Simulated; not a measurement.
# The cost of calculations on C2H8B2Ca

C2H8B2Ca has 13 atoms, and is taken here as neutral and with spin multiplicity 3, which need not be its ground state. A run at the CCSD(T)/def2-SVP level (120 basis functions) took 58 s, on 2 threads of an Arm Neoverse V2. Every run below took under a minute.

Neighbour distances include: Ca–C 2.60 Å, Ca–B 2.56 to 2.68 Å, B–C 1.59 to 1.64 Å, B–B 1.68 Å. Single points, run with an electronic-structure code. Settings: unrestricted. Hardware for each run: 2 threads of an Arm Neoverse V2.
- MP2 (def2-TZVPP, 272 functions; 9 frozen orbitals): 17 s; energy −807.30562 hartree, correlation energy −0.77005 hartree
- CCSD(T) (def2-SVP, 120 functions; 9 frozen orbitals): 58 s; energy −806.98106 hartree, correlation energy −0.67475 hartree

No cost ratio is given, since the runs differ in settings.

The CCSD(T)/def2-SVP run was launched with `dft run input.yaml --threads 2 --pin off --max-ram 4350MiB --events-out events.jsonl --progress --plain --runs-dir runs`.

Each time is the wall time of a single run on a host shared with other jobs, which makes it rough. The program was a development build of December 2026, and later builds may differ in speed. Unless noted, its times include a search for a lower state from other starts. Results belong to these settings; their convergence is not shown here.
